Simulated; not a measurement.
The cost of calculations on In33As31

The system is a supercell of composition In33As31 with a charge of −1 per cell. A run at the HSE06 level (64 atoms, 1×1×1 shifted k mesh) needed 2.8 min, on one NVIDIA GB300 GPU and 8 threads of an Arm Neoverse V2.

Cell: 64 atoms, edges of 12.175 Å, angles of 90°, 28.20 Å³ per atom. Single point with forces, populations and analysis of states, run with an electronic-structure code. Settings: plane waves to 420 eV with PAW; a 1×1×1 shifted k mesh; spin-polarised; symmetry off. HSE06 took 2.8 min on one NVIDIA GB300 GPU and 8 threads of an Arm Neoverse V2. Result: largest force 0.156 eV/Å.

At one k point in this cell, the results of HSE06 may be off.

Starting cell: 64 atoms, edges of 12.175 Å, angles of 90°, 28.20 Å³ per atom. Its atoms' positions may differ from those above. Relaxation of the atoms, computed with an electronic-structure code. Further output: populations. Settings: plane waves to 420 eV with PAW; a 1×1×1 shifted k mesh; spin-polarised; symmetry off. PBEsol took 19 s on one NVIDIA GB300 GPU and 8 threads of an Arm Neoverse V2. Result: gap 0.17 eV, net moment 1.00 μB.

The HSE06 run was launched with:
    dft run in.yaml --threads 8 --pin off --max-ram 118750MiB --runs-dir r --events-out ev --progress --plain --backend cuda --devices 0,

Each time is the wall time of a single run on a host shared with other jobs, which makes it rough. Other jobs may have used the GPU too. The program was a development build of December 2026, and later builds may differ in speed. With spin, its times can include a search for a lower state. Gaps lie between the cell's highest filled and lowest empty level on the k mesh. The results hold for the settings shown, and need not be converged.
